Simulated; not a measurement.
# The cost of calculations on CH8Ge2O2

CH8Ge2O2 (SMILES [CH3][Ge]([OH])([OH])[GeH3]) has 13 atoms, and is taken here as neutral and with spin multiplicity 1. A run at the CCSD(T)/def2-TZVPP level (301 basis functions) needed 13 s, on one NVIDIA H100 GPU and 2 threads of an AMD EPYC 7R13 (Zen 3).

Neighbour distances include: Ge–Ge 2.44 Å, Ge–O 1.79 Å, Ge–C 1.93 Å, Ge–H 1.54 Å. Single points, run with an electronic-structure code. Each one ran with one NVIDIA H100 GPU and 2 threads of an AMD EPYC 7R13 (Zen 3).

| Method | Basis | Energy (hartree) | Correlation energy (hartree) | HOMO–LUMO gap (eV) | Dipole (D) | Wall time | Notes |
| --- | --- | --- | --- | --- | --- | --- | --- |
| PBE-D4 | def2-TZVPP (301 functions) | −4346.68510 | – | 5.55 | 1.41 | 16 s | also forces |
| r²SCAN-D4 | def2-TZVPP (301 functions) | −4347.41807 | – | 6.23 | 1.51 | 12 s | also forces |
| PBE0-D4 | def2-TZVPP (301 functions) | −4346.80244 | – | 7.64 | – | 13 s |  |
| ωB97M-V | def2-TZVPP (301 functions) | −4347.21720 | – | 11.32 | 1.68 | 11 s | also forces |
| ωB97X-V | def2-TZVPP (301 functions) | −4347.08904 | – | 11.80 | – | 11 s |  |
| B2PLYP | def2-TZVPP (301 functions) | −4346.65649 | – | – | – | 8.5 s | 21 frozen orbitals |
| MP2 | def2-QZVPP (589 functions) | −4344.99814 | −1.76367 | – | – | 13 s | 21 frozen orbitals |
| CCSD(T) | def2-TZVPP (301 functions) | −4344.39761 | −1.25671 | – | – | 13 s | 21 frozen orbitals |

No ratio to PBE-D4/def2-TZVPP is drawn for the higher levels, because of different settings or a GPU on a shared host. A busy host probably lengthened these runs.

The CCSD(T)/def2-TZVPP run was launched with `dft run in.yaml --threads 2 --pin off --events-out ev --progress --plain --max-ram 32768MiB --backend cuda --devices 0, --max-vram 18GiB`.

Times are wall-clock times, each measured once on a shared host, where other jobs can slow it. Other jobs may have used the GPU too. The times of the program are those of a development build of December 2026. Unless noted, its times include a search for a lower state from other starts. The results hold for the settings shown, and need not be converged.
